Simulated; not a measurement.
# The cost of calculations on C2H5BFN

C2H5BFN (SMILES BC(=N)CF) has 10 atoms, and is taken here as neutral and with spin multiplicity 1. A run at the CCSD(T)/def2-TZVPP level (225 basis functions) took 3.0 min, on 2 threads of an Arm Neoverse V1. Every run below took under five minutes.

Neighbour distances include: C–F 1.38 Å, C–N 1.27 Å, C–C 1.50 Å, B–C 1.57 Å. Single points, run with an electronic-structure code. Hardware for each run: 2 threads of an Arm Neoverse V1.

| Method | Basis | Energy (hartree) | Correlation energy (hartree) | HOMO–LUMO gap (eV) | Dipole (D) | Wall time | Notes |
| --- | --- | --- | --- | --- | --- | --- | --- |
| LDA | def2-TZVPP (225 functions) | −256.59734 | – | 2.86 | – | 1.7 s |  |
| revPBE-D4 | def2-TZVPP (225 functions) | −258.64924 | – | 3.15 | – | 2.9 s |  |
| B97M-V | def2-TZVPP (225 functions) | −258.67516 | – | 3.84 | – | 13 s |  |
| r²SCAN-D4 | def2-TZVPP (225 functions) | −258.56999 | – | 3.68 | 1.98 | 6.5 s | also forces |
| HSE06-D4 | def2-TZVPP (225 functions) | −258.40623 | – | 4.83 | – | 4.0 s |  |
| PBE0-D4 | def2-TZVPP (225 functions) | −258.41994 | – | 5.63 | – | 3.6 s |  |
| r²SCANh-D4 | def2-TZVPP (225 functions) | −258.55710 | – | 4.61 | – | 6.5 s |  |
| B2PLYP | def2-TZVPP (225 functions) | −258.51628 | – | – | – | 8.0 s | 5 frozen orbitals |
| MP2 | def2-QZVPP (435 functions) | −258.21885 | −0.93545 | – | – | 32 s | 5 frozen orbitals |
| RPA@PBE | def2-TZVPP (225 functions) | −258.62703 | −1.40898 | – | – | 8.0 s | 5 frozen orbitals |
| CCSD(T) | def2-TZVPP (225 functions) | −258.21173 | −0.93985 | – | – | 3.0 min | 5 frozen orbitals |

At the same numerical settings on the same kind of machine, B2PLYP/def2-TZVPP took about 4.7 times as long as LDA/def2-TZVPP, RPA@PBE/def2-TZVPP about 4.7 times and CCSD(T)/def2-TZVPP about 100 times. No ratio to LDA/def2-TZVPP is drawn for r²SCAN-D4/def2-TZVPP or MP2/def2-QZVPP, since the runs differ in settings.

The CCSD(T)/def2-TZVPP run was launched with `dft run in.yaml --threads 2 --pin off --events-out ev --progress --plain --max-ram 4352MiB`.

Times are wall-clock times, each measured once on a host shared with other jobs, which makes it rough. The program was a development build of December 2026, and later builds may differ in speed. Unless noted, its times include a search for a lower state from other starts. Results belong to these settings; their convergence is not shown here.
